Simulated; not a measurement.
How long does PBE0 take for Ga2Se3?

Ga2Se3 has 5 atoms, and is taken here with a charge of −1 and with spin multiplicity 2. A run at the PBE0-D4/def2-TZVPD level (279 basis functions) finished in 31 s, on 4 threads of an Arm Neoverse V1.

Neighbour distances: Se–Se 2.62 Å, Ga–Se 2.24 to 2.58 Å, Ga–Ga 2.92 Å. Single points, run with an electronic-structure code. Settings: def2-TZVPD (279 functions); unrestricted; no search from other starts. Hardware for each run: 4 threads of an Arm Neoverse V1.

Method     Energy (hartree)  Wall time  Notes
PBE-D4     −11052.96360      16 s       started from an earlier run
r²SCAN-D4  −11054.55520      30 s       started from an earlier run
PBE0-D4    −11053.25895      31 s

No ratio to PBE-D4 is drawn for r²SCAN-D4 or PBE0-D4, because of different settings or a start from an earlier run. The highest filled level lies above zero in at least one run, where the extra charge is then held only by the finite basis.

The PBE0-D4 run was launched with:
    dft run in.yaml --threads 4 --pin off --events-out ev --progress --plain --max-ram 4787MiB

Times are wall-clock times, each measured once on a shared host, where other jobs can slow it. The times of the program are those of a development build of December 2026. Results belong to these settings; their convergence is not shown here.
